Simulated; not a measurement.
InAlBBrF: results and run times by method

InAlBBrF has 5 atoms, and is taken here with a charge of +1 and with spin multiplicity 1. A run at the r²SCAN-D4/def2-SVP level (104 basis functions) finished in 2.3 s, on 2 threads of an Arm Neoverse V1.

Neighbour distances: B–Br 1.82 Å, Al–F 1.65 Å, Al–B 2.13 Å. No bond of normal length joins AlBBrF and In, which come within 3.02 Å. Single points, run with an electronic-structure code. Each run used 2 threads of an Arm Neoverse V1.

Method     Basis                     Energy (hartree)  Wall time  Notes
r²SCAN-D4  def2-SVP (104 functions)  −3130.67667       2.3 s      no search from other starts; core potential
HF         STO-3G (64 functions)     −8588.76825       1.2 s

No cost ratio is given, since the runs differ in settings.

The r²SCAN-D4/def2-SVP run was launched with:
    dft run input.yaml --threads 2 --pin off --max-ram 4350MiB --events-out events.jsonl --progress --plain --runs-dir runs

Each time is the wall time of a single run on a shared host, where other jobs can slow it. The program was a development build of December 2026, and later builds may differ in speed. Unless noted, its times include a search for a lower state from other starts. The results hold for the settings shown, and need not be converged.
